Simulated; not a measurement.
# GeSiAsH5: results and run times by method

GeSiAsH5 (SMILES [SiH3][As]=[GeH2]) has 8 atoms, and is taken here as neutral and with spin multiplicity 1. A run at the CCSD(T)/def2-TZVP level (163 basis functions) needed 18 s, on 2 threads of an Intel Xeon 6975P-C (Granite Rapids). Every run below took under a minute.

Neighbour distances: Ge–As 2.22 Å, Si–As 2.37 Å, Ge–H 1.54 Å, Si–H 1.50 Å. Single points, run with an electronic-structure code. Hardware for each run: 2 threads of an Intel Xeon 6975P-C (Granite Rapids).
- PBE0 (def2-TZVPD, 196 functions; also forces): 4.5 s; energy −4604.72008 hartree, HOMO–LUMO gap 4.21 eV, dipole 1.47 D
- CCSD(T) (def2-TZVP, 163 functions; 23 frozen orbitals): 18 s; energy −4602.10026 hartree, correlation energy −0.69071 hartree

No ratio is drawn from the two times, since the runs differ in settings.

Another geometry was used too. Neighbour distances: Ge–As 2.22 Å, Si–As 2.33 Å, Ge–H 1.54 to 1.55 Å, Si–H 1.47 Å. Single point, run with an electronic-structure code. Settings: def2-SVP (107 functions); no search from other starts. r²SCAN-D4 took 1.0 s on 2 threads of an Intel Xeon 6975P-C (Granite Rapids). Result: energy −4604.69977 hartree, HOMO–LUMO gap 3.03 eV.

The CCSD(T)/def2-TZVP run was launched with `dft run input.yaml --threads 2 --pin off --max-ram 4350MiB --events-out events.jsonl --progress --plain --runs-dir runs`.

Each time is the wall time of a single run on a host shared with other jobs, which makes it rough. The times of the program are those of a development build of December 2026. Unless noted, its times include a search for a lower state from other starts. The results hold for the settings shown, and need not be converged.
